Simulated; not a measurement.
# How long does HSE06 take for Mo18S34?

The system is a supercell of composition Mo18S34. A run at the HSE06 level (52 atoms, 1×1×1 shifted k mesh) finished in 27 s, on one NVIDIA H100 GPU and 2 threads of an AMD EPYC 7R13 (Zen 3), building on an earlier run.

Cell: 52 atoms, edges of 9.367, 9.367 and 12.083 Å, angles of 90°, 90° and 120°, 17.66 Å³ per atom. Single points with forces, run with an electronic-structure code. Settings: a 1×1×1 shifted k mesh; no spin polarisation. Hardware for each run: one NVIDIA H100 GPU and 2 threads of an AMD EPYC 7R13 (Zen 3).

| Method | Basis | Gap (eV) | Largest force (eV/Å) | Wall time | Notes |
| --- | --- | --- | --- | --- | --- |
| LDA | PAW (an earlier set), 420 eV | 1.03 | 0.428 | 8.9 s |  |
| PBE | PAW (an earlier set), 550 eV | 1.06 | 0.017 | 14 s |  |
| r²SCAN | PAW (an earlier set), 500 eV | 1.15 | 0.216 | 11 s |  |
| HSE06 | PAW (an earlier set), 420 eV | – | 0.575 | 27 s | started from an earlier run; also populations and analysis of states |

No ratio to PBE is drawn for r²SCAN or HSE06, since the runs differ in settings. At one k point in this cell, the results of HSE06 may be off.

Times are wall-clock times, each measured once on a host shared with other jobs, which makes it rough. Other jobs may have used the GPU too. The program was a development build of December 2026, and later builds may differ in speed. Gaps lie between the cell's highest filled and lowest empty level on the k mesh. The 1×1×1 mesh is coarse, and a denser one would cost more. Results belong to these settings; their convergence is not shown here.
